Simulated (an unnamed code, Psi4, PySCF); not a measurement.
The cost of calculations on BNH5F

BNH5F has 8 atoms, and is taken here as neutral and with spin multiplicity 1. A run at the CCSD(T)/def2-TZVPP level (163 basis functions) took 9.0 s in the unnamed code, on 4 threads of an Arm Neoverse V2.

Neighbour distances: B–F 1.40 Å, B–N 1.66 Å, N–H 1.01 to 1.02 Å, B–H 1.22 Å. The geometry need not be a minimum. Single points, run with the unnamed code. Each run used 4 threads of an Arm Neoverse V2.

Method     Basis                       Energy (hartree)  Correlation energy (hartree)  HOMO–LUMO gap (eV)  Wall time  Notes
BLYP-D4    def2-TZVPP (163 functions)  −182.55311        –                             –                   0.65 s
PBE-D4     def2-TZVPP (163 functions)  −182.38356        –                             –                   0.55 s
B97M-V     def2-TZVPP (163 functions)  −182.55781        –                             –                   2.4 s
r²SCAN-D4  def2-TZVPP (163 functions)  −182.50323        –                             –                   1.1 s
B3LYP-D4   def2-TZVPP (163 functions)  −182.61346        –                             –                   0.80 s
PBE0-D4    def2-TZVPP (163 functions)  −182.39837        –                             7.44                0.75 s
ωB97M-V    def2-TZVPP (163 functions)  −182.52238        –                             –                   2.0 s
PBE-QIDH   def2-TZVPP (163 functions)  −182.37693        –                             –                   1.1 s      3 frozen orbitals
MP2        def2-QZVPP (321 functions)  −182.28399        −0.65157                      –                   3.7 s      3 frozen orbitals
RPA@PBE    def2-TZVPP (163 functions)  −182.56683        −0.97528                      –                   1.2 s      3 frozen orbitals
CCSD(T)    def2-TZVPP (163 functions)  −182.27134        −0.64755                      –                   9.0 s      3 frozen orbitals

With matching settings and hardware, PBE-QIDH/def2-TZVPP took about 0.48 times as long as B97M-V/def2-TZVPP, RPA@PBE/def2-TZVPP about 0.50 times and CCSD(T)/def2-TZVPP about 3.8 times. A ratio under one can come from fewer iterations or a quieter host. No ratio to B97M-V/def2-TZVPP is drawn for B3LYP-D4/def2-TZVPP, PBE0-D4/def2-TZVPP or MP2/def2-QZVPP, because of different settings or a very short run.

Another geometry was used too. Neighbour distances: B–F 1.39 Å, B–N 1.66 Å, N–H 1.02 Å, B–H 1.23 Å. NMR calculations, computed with PySCF 2.14.0 (with in-house routines). Settings: pcSseg-2 (178 functions); density fitting. Hardware for each run: 1 thread of an Arm Neoverse V1.

Method  Mean H shielding (ppm)  HOMO–LUMO gap (eV)
PBE     28.20                   4.84
B3LYP   28.45                   6.57

Another geometry was used too. Neighbour distances: B–F 1.39 Å, B–N 1.68 Å, N–H 1.01 Å, B–H 1.19 Å. Single points, computed with Psi4 1.11.

Method     Basis                        Energy (hartree)  Correlation energy (hartree)  HOMO–LUMO gap (eV)  Dipole (D)  Notes
HF         3-21G (37 functions)         −180.56494        –                             16.57               6.10        also forces
BHLYP      aug-cc-pVTZ (253 functions)  −182.50694        –                             8.61                5.47        density fitting
PWPB95-D4  STO-6G (20 functions)        −181.52589        –                             –                   –           3 frozen orbitals; density fitting; density fitting for correlation
MP2        STO-3G (20 functions)        −179.20517        −0.10952                      –                   –           3 frozen orbitals
CCSD(T)    3-21G (37 functions)         −180.88416        −0.31923                      –                   –           3 frozen orbitals

No ratio to HF/3-21G is drawn for the higher levels, since the runs differ in hardware or settings.

The CCSD(T)/def2-TZVPP run was launched with:
    dft run in.yaml --threads 4 --pin off --events-out ev --progress --plain --max-ram 9574MiB

Times are wall-clock times, each measured once on a shared host, where other jobs can slow it. The unnamed code was a development build of December 2026, and later builds may differ in speed. Unless noted, its times include a search for a lower state from other starts. The results hold for the settings shown, and need not be converged.
